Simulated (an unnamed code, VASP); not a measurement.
# What PBE and r²SCAN cost for WCl

The system is a crystal of composition WCl. A run at the r²SCAN level (2 atoms, 6×6×6 k mesh) took 84 s in VASP, with 1 MPI rank on an Intel Xeon Platinum 8259CL (Cascade Lake).

Starting cell: 2 atoms, space group Fm-3m, edges of 4.155 Å, angles of 60°, 25.37 Å³ per atom. Relaxation of cell and atoms, run with the unnamed code. Settings: plane waves to 420 eV with PAW; a 6×6×6 k mesh; no spin polarisation; PBE. Result: relaxed volume 16.02 Å³/atom, no gap.

Another cell: 2 atoms, space group Fm-3m, edges of 3.847 Å, angles of 60°, 20.13 Å³ per atom. Single point with fields on a grid, run with VASP 6.6.1. Settings: plane waves to 520 eV with PAW (Cl, W_sv); a 6×6×6 k mesh; no spin polarisation. r²SCAN took 84 s with 1 MPI rank on an Intel Xeon Platinum 8259CL (Cascade Lake). Result: no gap, pressure −16.3 GPa.

The time of r²SCAN includes a first step with PBE, which took 9.7 s.

Each step of the r²SCAN run was launched with `mpirun -np 1 vasp_std > vasp.out`.

Each time is the wall time of a single run on a host shared with other jobs, which makes it rough. The results hold for the settings shown, and need not be converged.
